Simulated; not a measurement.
# What MP2 and CCSD(T) cost for Ga2SiH3F

Ga2SiH3F has 7 atoms, and is taken here as neutral and with spin multiplicity 1. A run at the CCSD(T)/def2-SVP level (111 basis functions) took 18 s, on 2 threads of an AMD EPYC 7R43 (Zen 3). Every run below took under a minute.

Neighbour distances: Ga–Si 2.36 to 2.73 Å, Ga–F 1.91 to 2.12 Å, Ga–H 1.57 Å, Si–H 1.50 to 1.52 Å. Single points, run with an electronic-structure code. Hardware for each run: 2 threads of an AMD EPYC 7R43 (Zen 3).

| Method | Basis | Energy (hartree) | Correlation energy (hartree) | Wall time | Notes |
| --- | --- | --- | --- | --- | --- |
| MP2 | def2-TZVPP (211 functions) | −4237.50298 | −0.80797 | 8.7 s | 24 frozen orbitals |
| CCSD(T) | def2-SVP (111 functions) | −4236.70296 | −0.73056 | 18 s | 24 frozen orbitals |

No cost ratio is given, since the runs differ in settings.

The CCSD(T)/def2-SVP run was launched with `dft run input.yaml --threads 2 --pin off --max-ram 4350MiB --events-out events.jsonl --progress --plain --runs-dir runs`.

Times are wall-clock times, each measured once on a host shared with other jobs, which makes it rough. The times of the program are those of a development build of December 2026. Unless noted, its times include a search for a lower state from other starts. The results hold for the settings shown, and need not be converged.
